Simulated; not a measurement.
# Timings for Y2Sc4O9: PBE, HSE06 and more

The system is a crystal of composition Y2Sc4O9. A run at the HSE06 level (15 atoms, 4×4×2 k mesh) took 79 s, on one NVIDIA H100 GPU and 2 threads of an AMD EPYC 7R13 (Zen 3). Every run below took under five minutes.

Cell: 15 atoms, space group C2/m, edges of 7.027, 7.027 and 8.176 Å, angles of 101.3°, 101.3° and 27°, 11.96 Å³ per atom. Single points with forces, stress and bands on a path, run with an electronic-structure code. Settings: no spin polarisation. Each one ran with one NVIDIA H100 GPU and 2 threads of an AMD EPYC 7R13 (Zen 3).
- PBE (plane waves to 420 eV with PAW; 8×8×4 mesh; also fields on a grid): 6.2 s; gap 3.50 eV, pressure 3.1 GPa, largest force 0.049 eV/Å
- r²SCAN (plane waves to 500 eV with PAW; 8×8×4 mesh): 6.5 s; gap 4.00 eV, pressure 0.0 GPa, largest force 0.004 eV/Å
- HSE06 (plane waves to 420 eV with PAW; 4×4×2 mesh): 79 s; gap 5.13 eV, pressure −1.0 GPa, largest force 0.098 eV/Å
- PBE0 (plane waves to 420 eV with PAW; 4×4×2 mesh): 75 s; gap 5.89 eV, pressure −1.0 GPa, largest force 0.096 eV/Å

No ratio to PBE is drawn for r²SCAN, HSE06 or PBE0, since the runs differ in settings.

Starting cell: 15 atoms, space group C2/m, edges of 7.080, 7.080 and 8.215 Å, angles of 101.5°, 101.5° and 27°, 12.18 Å³ per atom. Relaxation of cell and atoms, computed with an electronic-structure code. Settings: plane waves to 500 eV with PAW; an 8×8×4 k mesh; no spin polarisation. r²SCAN took 30 s on one NVIDIA H100 GPU and 2 threads of an AMD EPYC 7R13 (Zen 3). Result: relaxed volume 11.96 Å³/atom, gap 4.00 eV.

Each time is the wall time of a single run on a shared host, where other jobs can slow it. Other jobs may have used the GPU too. The program was a development build of December 2026, and later builds may differ in speed. Gaps are read on the k mesh, which can miss the band edges. Results belong to these settings; their convergence is not shown here.
